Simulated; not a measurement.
# BSi2H6OF: results and run times by method

BSi2H6OF (SMILES FB[SiH2]O[SiH3]) has 11 atoms, and is taken here as neutral and with spin multiplicity 1. A run at the r²SCAN-D4/def2-SVP level (108 basis functions) finished in 1.9 s, on 2 threads of an Intel Xeon Platinum 8259CL (Cascade Lake).

Neighbour distances include: Si–O 1.62 to 1.63 Å, B–Si 1.97 Å, B–F 1.32 Å, Si–H 1.46 to 1.47 Å. Single points, computed with an electronic-structure code. Each run used 2 threads of an Intel Xeon Platinum 8259CL (Cascade Lake).

| Method | Basis | Energy (hartree) | HOMO–LUMO gap (eV) | Wall time | Notes |
| --- | --- | --- | --- | --- | --- |
| r²SCAN-D4 | def2-SVP (108 functions) | −782.10287 | 4.31 | 1.9 s | no search from other starts |
| HF | STO-3G (39 functions) | −771.02107 | – | 0.28 s |  |

No cost ratio is given, since the runs differ in settings.

The r²SCAN-D4/def2-SVP run was launched with `dft run input.yaml --threads 2 --pin off --max-ram 4350MiB --events-out events.jsonl --progress --plain --runs-dir runs`.

Each time is the wall time of a single run on a host shared with other jobs, which makes it rough. The program was a development build of December 2026, and later builds may differ in speed. Unless noted, its times include a search for a lower state from other starts. Results belong to these settings; their convergence is not shown here.
